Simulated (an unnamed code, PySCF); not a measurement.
Timings for CH4AlFO: PBE, CCSD(T) and more

CH4AlFO (SMILES C[O][AlH][F]) has 8 atoms, and is taken here as neutral and with spin multiplicity 1. A run at the CCSD(T)/def2-SVP level (80 basis functions) took 13 s in the unnamed code, on 1 thread of an Arm Neoverse V1.

Neighbour distances include: Al–F 1.65 Å, Al–O 1.67 Å, C–O 1.40 Å, Al–H 1.56 Å. Single points, computed with the unnamed code. Settings: def2-SVP (80 functions). Each run used 1 thread of an Arm Neoverse V1.

Method    Energy (hartree)  Correlation energy (hartree)  HOMO–LUMO gap (eV)  Wall time  Notes
BLYP      −457.82400        –                             5.77                4.8 s
PBE       −457.49504        –                             5.80                4.8 s
r²SCAN    −457.73790        –                             6.55                9.9 s
HF        −456.28566        –                             14.84               1.7 s
B3LYP     −457.89573        –                             7.63                6.0 s
HSE06     −457.51316        –                             7.37                6.6 s
ωB97M-V   −457.77947        –                             12.23               71 s
PBE-QIDH  −457.35920        –                             –                   8.4 s      8 frozen orbitals
MP2       −456.86052        −0.57486                      –                   2.0 s      8 frozen orbitals
RPA@PBE   −457.15135        −0.90420                      –                   8.4 s      8 frozen orbitals
CCSD(T)   −456.90175        −0.61609                      –                   13 s       8 frozen orbitals

At the same numerical settings on the same kind of machine, PBE-QIDH took about 1.7 times as long as PBE, MP2 about 0.41 times and RPA@PBE about 1.7 times. A ratio under one can come from fewer iterations or a quieter host. No ratio to PBE is drawn for CCSD(T), since the runs differ in settings. MP2 gives 93 % of the correlation energy of CCSD(T).

The geometry is the same as above. Single points, computed with PySCF 2.14.0. Each run used 1 thread of an Intel Xeon at 2.5 GHz (Skylake/Cascade Lake).

Method  Basis                    Energy (hartree)  Correlation energy (hartree)  HOMO–LUMO gap (eV)  Dipole (D)  Notes
HF      def2-SVP (80 functions)  −456.28566        –                             14.84               1.22        also forces
PBE0    def2-SVP (80 functions)  −457.52896        –                             8.15                1.20        also forces
B2PLYP  STO-3G (28 functions)    −451.75280        –                             –                   –           8 frozen orbitals
MP2     MINAO (28 functions)     −456.35672        −0.12294                      –                   –           8 frozen orbitals; density fitting with def2-universal-jkfit

No ratio to HF/def2-SVP is drawn for PBE0/def2-SVP, B2PLYP/STO-3G or MP2/MINAO, because of different settings or possibly different loads on the hosts. A busy host probably lengthened the runs of HF/def2-SVP and MP2/MINAO.

The CCSD(T)/def2-SVP run was launched with:
    dft run in.yaml --threads 1 --pin off --max-ram 2610MiB --events-out events.jsonl --progress --plain --runs-dir runs

Times are wall-clock times, each measured once on a host shared with other jobs, which makes it rough. The unnamed code was a development build of December 2026, and later builds may differ in speed. Unless noted, its times include a search for a lower state from other starts. The results hold for the settings shown, and need not be converged.
